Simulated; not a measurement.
# The cost of calculations on Ga11Sb12H32

Ga11Sb12H32 has 55 atoms, and is taken here with a charge of +1 and with spin multiplicity 3, which need not be its ground state. A run at the PBE0-D4/def2-TZVP level (1320 basis functions) took 91 s, on one NVIDIA H100 GPU and 11 threads of an AMD EPYC 7R13 (Zen 3). Every run below took under five minutes.

Neighbour distances: Ga–Sb 2.62 to 2.74 Å, Sb–H 1.71 to 1.72 Å, Ga–H 1.57 to 1.58 Å. Single points, run with an electronic-structure code. Settings: def2-TZVP (1320 functions); unrestricted; no search from other starts; density fitting; core potential. Hardware for each run: one NVIDIA H100 GPU and 11 threads of an AMD EPYC 7R13 (Zen 3).
- PBE-D4 (started from an earlier run): 44 s; energy −24072.65636 hartree
- PBE0-D4: 91 s; energy −24073.24603 hartree

No cost ratio is given, since the runs differ in settings.

The PBE0-D4 run was launched with `dft run in.yaml --threads 11 --pin off --events-out ev --progress --plain --max-ram 174080MiB --backend cuda --devices 0, --max-vram 75GiB`.

Times are wall-clock times, each measured once on a shared host, where other jobs can slow it. The program was a development build of December 2026, and later builds may differ in speed. The results hold for the settings shown, and need not be converged.
